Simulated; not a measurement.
# How long does r²SCAN take for Gd4N3?

The system is a crystal of composition Gd4N3. A run at the r²SCAN level (7 atoms, 10×10×10 k mesh) finished in 3.3 min, on 1 thread of an Intel Xeon 6975P-C (Granite Rapids). Every run below took under ten minutes.

Starting cell: 7 atoms, space group I4/mmm, edges of 6.107 Å, angles of 131.7°, 131.7° and 70.8°, 17.80 Å³ per atom. Relaxation of cell and atoms, run with an electronic-structure code. Settings: plane waves to 420 eV with PAW; a 10×10×10 k mesh; no spin polarisation. PBE took 6.2 min on 1 thread of an Intel Xeon 6975P-C (Granite Rapids). Result: relaxed volume 16.46 Å³/atom, no gap.

The cell is the same as at the start above. Single point with forces, stress and populations, computed with an electronic-structure code. Settings: plane waves to 500 eV with PAW; a 10×10×10 k mesh; spin-polarised. r²SCAN took 3.3 min on 1 thread of an Intel Xeon 6975P-C (Granite Rapids). Result: no gap, pressure −0.6 GPa, largest force 0.110 eV/Å, net moment 28.93 μB.

The r²SCAN run was launched with `dft run input.yaml --threads 1 --pin off --max-ram 2560MiB --backend cpu --events-out ev --progress --plain --runs-dir out`.

Times are wall-clock times, each measured once on a shared host, where other jobs can slow it. The program was a development build of December 2026, and later builds may differ in speed. With spin, its times can include a search for a lower state. Some runs may not have reached the lowest state. Results belong to these settings; their convergence is not shown here.
